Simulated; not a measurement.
# CH6AlCuN at 2 levels of theory: results, times and hardware

CH6AlCuN has 10 atoms, and is taken here with a charge of +1 and with spin multiplicity 1. A run at the r²SCAN-D4/def2-SVP level (107 basis functions) took 2.5 s, on 2 threads of an Intel Xeon Platinum 8259CL (Cascade Lake). Every run below took under ten seconds.

Neighbour distances include: Cu–Al 2.37 Å, Cu–N 2.04 Å, Al–N 1.83 Å, C–N 1.49 Å. Single points, run with an electronic-structure code. Each one ran with 2 threads of an Intel Xeon Platinum 8259CL (Cascade Lake).

| Method | Basis | Energy (hartree) | HOMO–LUMO gap (eV) | Wall time | Notes |
| --- | --- | --- | --- | --- | --- |
| r²SCAN-D4 | def2-SVP (107 functions) | −1978.67652 | 3.43 | 2.5 s | no search from other starts |
| HF | STO-3G (43 functions) | −1953.80364 | – | 2.5 s |  |

No ratio is drawn from the two times, since the runs differ in settings.

The r²SCAN-D4/def2-SVP run was launched with `dft run input.yaml --threads 2 --pin off --max-ram 4350MiB --events-out events.jsonl --progress --plain --runs-dir runs`.

Times are wall-clock times, each measured once on a host shared with other jobs, which makes it rough. The times of the program are those of a development build of December 2026. Unless noted, its times include a search for a lower state from other starts. Results belong to these settings; their convergence is not shown here.
